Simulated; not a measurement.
# GaPNHF: results and run times by method

GaPNHF (SMILES FP[N-][Ga]) has 5 atoms, and is taken here with a charge of −1 and with spin multiplicity 1. A run at the CCSD(T)/def2-SVPD level (113 basis functions) needed 12 s, on 2 threads of an Arm Neoverse V1.

Neighbour distances: Ga–N 1.82 Å, P–F 1.79 Å, P–N 1.63 Å, P–H 1.48 Å. Single points, computed with an electronic-structure code. Each one ran with 2 threads of an Arm Neoverse V1.

| Method | Basis | Energy (hartree) | Correlation energy (hartree) | HOMO–LUMO gap (eV) | Wall time | Notes |
| --- | --- | --- | --- | --- | --- | --- |
| PBE0 | def2-TZVPD (183 functions) | −2421.02446 | – | 4.01 | 5.1 s | also forces |
| MP2 | def2-TZVPPD (196 functions) | −2419.42701 | −0.84133 | – | 4.2 s | 16 frozen orbitals |
| CCSD(T) | def2-SVPD (113 functions) | −2418.78735 | −0.75492 | – | 12 s | 16 frozen orbitals |

No ratio to PBE0/def2-TZVPD is drawn for MP2/def2-TZVPPD or CCSD(T)/def2-SVPD, since the runs differ in settings.

Another geometry was used too. Neighbour distances: Ga–N 1.77 Å, P–F 1.76 Å, P–N 1.59 Å, P–H 1.48 Å. Single point, run with an electronic-structure code. Settings: def2-SVPD (113 functions); no search from other starts. r²SCAN-D4 took 2.1 s on 2 threads of an Arm Neoverse V1. Result: energy −2420.92023 hartree.

The CCSD(T)/def2-SVPD run was launched with `dft run input.yaml --threads 2 --pin off --max-ram 4350MiB --events-out events.jsonl --progress --plain --runs-dir runs`.

Each time is the wall time of a single run on a shared host, where other jobs can slow it. The program was a development build of December 2026, and later builds may differ in speed. Unless noted, its times include a search for a lower state from other starts. The results hold for the settings shown, and need not be converged.
